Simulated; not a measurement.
# The cost of calculations on RuGa3

The system is a crystal of composition RuGa3. A relaxation of cell and atoms at the r²SCAN level (16 atoms, 6×6×6 k mesh) finished in 6.0 min, on 4 threads of an Arm Neoverse V1. Every run below took under ten minutes.

Starting cell: 16 atoms, space group P4_2/mnm, edges of 6.531, 6.531 and 6.789 Å, angles of 90°, 18.10 Å³ per atom. Relaxation of cell and atoms, run with an electronic-structure code. Settings: plane waves to 500 eV with PAW; a 6×6×6 k mesh; no spin polarisation. r²SCAN took 6.0 min on 4 threads of an Arm Neoverse V1. Result: relaxed volume 17.55 Å³/atom, gap 0.66 eV.

Starting cell: 16 atoms, space group P4_2/mnm, edges of 6.465, 6.465 and 6.731 Å, angles of 90°, 17.59 Å³ per atom. Relaxation of cell and atoms, computed with an electronic-structure code. Settings: plane waves to 420 eV with PAW; a 4×4×4 k mesh; no spin polarisation. PBE took 2.2 min on 1 thread of an Intel Xeon Platinum 8488C (Sapphire Rapids). Result: relaxed volume 18.10 Å³/atom, gap 0.57 eV.

The r²SCAN run was launched with `dft run input.yaml --threads 4 --pin off --max-ram 8192MiB --backend cpu --events-out ev --progress --plain --runs-dir out`.

Each time is the wall time of a single run on a shared host, where other jobs can slow it. The times of the program are those of a development build of December 2026. Gaps are read on the k mesh, which can miss the band edges. Results belong to these settings; their convergence is not shown here.
